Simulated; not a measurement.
# What HF and r²SCAN cost for C2FO2

C2FO2 (SMILES [O+]#C[O+]=[C-]F) has 5 atoms, and is taken here with a charge of +1 and with spin multiplicity 1. A run at the r²SCAN-D4/def2-SVP level (70 basis functions) took 0.79 s, on 1 thread of an Intel Xeon 6975P-C (Granite Rapids). Every run below took under ten seconds.

Neighbour distances: C–F 1.26 Å, C–O 1.11 to 1.36 Å. Single points, computed with an electronic-structure code. Each one ran with 1 thread of an Intel Xeon 6975P-C (Granite Rapids).
- r²SCAN-D4 (def2-SVP, 70 functions; no search from other starts): 0.79 s; energy −325.60534 hartree, HOMO–LUMO gap 3.03 eV
- HF (STO-3G, 25 functions): 0.10 s; energy −320.13418 hartree

No cost ratio is given, since the runs differ in settings.

The r²SCAN-D4/def2-SVP run was launched with `dft run input.yaml --threads 1 --pin off --max-ram 2610MiB --events-out events.jsonl --progress --plain --runs-dir runs`.

Each time is the wall time of a single run on a shared host, where other jobs can slow it. The program was a development build of December 2026, and later builds may differ in speed. Unless noted, its times include a search for a lower state from other starts. Results belong to these settings; their convergence is not shown here.
